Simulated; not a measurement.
# The cost of calculations on C2HFOS

C2HFOS (SMILES O=C=S.[CH]F) has 6 atoms, and is taken here as neutral and with spin multiplicity 1. A run at the CCSD(T)/pcseg-1 level (79 basis functions) needed 7.5 s, on 1 thread of an Intel Xeon at 2.7 GHz. Every run below took under ten seconds.

Neighbour distances: C–S 1.54 Å, C–F 1.32 Å, C–O 1.15 Å, C–H 1.07 Å. No bond of normal length joins COS and CHF, which come within 3.50 Å. Single points, computed with an electronic-structure code. Settings: pcseg-1 (79 functions). Each one ran with 1 thread of an Intel Xeon at 2.7 GHz.

| Method | Energy (hartree) | Correlation energy (hartree) | Wall time | Notes |
| --- | --- | --- | --- | --- |
| PBE-D3(BJ) | −649.43870 | – | 1.8 s |  |
| PBEsol-D4 | −647.93828 | – | 1.5 s |  |
| B97M-V | −649.67968 | – | 6.0 s |  |
| HF | −647.91619 | – | 1.1 s |  |
| B3LYP-D3(BJ) | −649.88990 | – | 2.2 s |  |
| HSE06-D4 | −649.43114 | – | 3.0 s |  |
| ωB97M-V | −649.76233 | – | 9.0 s |  |
| B2PLYP | −649.50211 | – | 2.6 s | 9 frozen orbitals |
| MP2 | −648.64296 | −0.72677 | 1.8 s | 9 frozen orbitals |
| RPA@PBE | −648.98047 | −1.11446 | 4.8 s | 9 frozen orbitals |
| CCSD(T) | −648.69182 | −0.77563 | 7.5 s | 9 frozen orbitals |

At the same numerical settings on the same kind of machine, B2PLYP took about 1.4 times as long as PBE-D3(BJ), MP2 about as long and RPA@PBE about 2.6 times. No ratio to PBE-D3(BJ) is drawn for CCSD(T), since the runs differ in settings. MP2 gives 94 % of the correlation energy of CCSD(T).

The CCSD(T) run was launched with `dft run molecule.yaml --threads 1 --pin off --max-ram 2610MiB --events-out events.jsonl --progress --plain --runs-dir runs`.

Each time is the wall time of a single run on a host shared with other jobs, which makes it rough. The program was a development build of December 2026, and later builds may differ in speed. Unless noted, its times include a search for a lower state from other starts. Results belong to these settings; their convergence is not shown here.
